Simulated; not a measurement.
# What PBE and PBE0 cost for C6H20N2O2Si2W

C6H20N2O2Si2W has 33 atoms, and is taken here with a charge of +1 and with spin multiplicity 2. A run at the PBE0-D4/def2-TZVP level (544 basis functions) finished in 13 s, on one NVIDIA H100 GPU and 2 threads of an AMD EPYC 7R13 (Zen 3). Every run below took under a minute.

Neighbour distances include: W–Si 3.38 Å, W–O 1.90 Å, W–N 1.77 to 1.78 Å, Si–O 1.71 Å. Single points, computed with an electronic-structure code. Settings: def2-TZVP (544 functions); unrestricted; no search from other starts; density fitting; core potential. Each one ran with one NVIDIA H100 GPU and 2 threads of an AMD EPYC 7R13 (Zen 3).
- PBE-D4 (started from an earlier run): 12 s; energy −1146.11484 hartree
- BHLYP-D4 (started from an earlier run): 9.0 s; energy −1146.53067 hartree
- PBE0-D4: 13 s; energy −1146.12518 hartree

No ratio to PBE-D4 is drawn for BHLYP-D4 or PBE0-D4, because of different settings or a start from an earlier run.

The PBE0-D4 run was launched with `dft run in.yaml --threads 2 --pin off --events-out ev --progress --plain --max-ram 32768MiB --backend cuda --devices 0, --max-vram 18GiB`.

Each time is the wall time of a single run on a shared host, where other jobs can slow it. Other jobs may have used the GPU too. The times of the program are those of a development build of December 2026. The results hold for the settings shown, and need not be converged.
